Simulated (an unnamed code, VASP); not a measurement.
# What PBE and PBE0 cost for PtBi

The system is a crystal of composition PtBi. A run at the PBE0 level (4 atoms, 4×4×3 k mesh) needed 61 min in VASP, with 1 MPI rank on an Intel Xeon Platinum 8375C (Ice Lake).

Cell: 4 atoms, space group P6_3/mmc, edges of 4.315, 4.315 and 5.490 Å, angles of 90°, 90° and 120°, 22.13 Å³ per atom. Single points with forces and stress, computed with VASP 6.6.1. Settings: no spin polarisation.

| Method | Basis | k mesh | Gap (eV) | Pressure (GPa) | Wall time | Hardware | Notes |
| --- | --- | --- | --- | --- | --- | --- | --- |
| PBE | PAW (Bi_d, Pt), 520 eV | 6×6×4 | none | 8.3 | 45 s | 1 MPI rank, AMD EPYC 7R13 (Zen 3) |  |
| r²SCAN | PAW (Bi_d, Pt), 550 eV | 6×6×4 | none | 5.5 | 2.6 min | 1 MPI rank, Intel Xeon (Emerald Rapids) | also fields on a grid |
| PBE0 | PAW (Bi_d, Pt), 400 eV | 4×4×3 | none | 3.4 | 61 min | 1 MPI rank, Intel Xeon Platinum 8375C (Ice Lake) | also fields on a grid |

No ratio to PBE is drawn for r²SCAN or PBE0, since the runs differ in hardware and settings. The times of r²SCAN and PBE0 include a first step with PBE, which took 40 s and 14 s.

The starting cell is the same as above. Relaxations of cell and atoms, run with the unnamed code. Further output: fields on a grid. Settings: a 7×7×5 k mesh; no spin polarisation. Each run used 1 thread of an Intel Xeon at 2.3 GHz.

| Method | Basis | Relaxed volume (Å³/atom) | Gap (eV) |
| --- | --- | --- | --- |
| PBE | PAW, 420 eV | 23.63 | none |
| r²SCAN | PAW, 500 eV | 23.00 | none |

Each step of the PBE0 run was launched with `mpirun -np 1 vasp_std > vasp.out`.

Each time is the wall time of a single run on a shared host, where other jobs can slow it. Results belong to these settings; their convergence is not shown here.
